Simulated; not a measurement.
# FeGa63As64: results and run times by method

The system is a supercell of composition FeGa63As64 with a charge of −2 per cell. A run at the HSE06 level (128 atoms, 1×1×1 shifted k mesh) needed 9.4 min, on one NVIDIA GB200 GPU and 8 threads of an Arm Neoverse V2. Every run below took under ten minutes.

Cell: 128 atoms, edges of 16.009 Å, angles of 60°, 22.67 Å³ per atom. Single point with forces, populations and analysis of states, computed with an electronic-structure code. Settings: plane waves to 420 eV with PAW; a 1×1×1 shifted k mesh; spin-polarised; symmetry off. HSE06 took 9.4 min on one NVIDIA GB200 GPU and 8 threads of an Arm Neoverse V2. Result: largest force 0.885 eV/Å.

At one k point in this cell, the results of HSE06 may be off. The forces show that the atoms are well away from equilibrium.

Starting cell: 128 atoms, edges of 16.009 Å, angles of 60°, 22.67 Å³ per atom. Its atoms' positions may differ from those above. Relaxation of the atoms, computed with an electronic-structure code. Further output: populations. Settings: plane waves to 420 eV with PAW; a 1×1×1 shifted k mesh; spin-polarised; symmetry off. PBEsol took 22 s on one NVIDIA GB200 GPU and 8 threads of an Arm Neoverse V2. Result: gap 0.21 eV, net moment 3.00 μB.

The HSE06 run was launched with `dft run in.yaml --threads 8 --pin off --max-ram 118750MiB --runs-dir r --events-out ev --progress --plain --backend cuda --devices 0, --max-vram 170GiB`.

Each time is the wall time of a single run on a host shared with other jobs, which makes it rough. Other jobs may have used the GPU too. The program was a development build of December 2026, and later builds may differ in speed. With spin, its times can include a search for a lower state. Gaps lie between the cell's highest filled and lowest empty level on the k mesh. The results hold for the settings shown, and need not be converged.
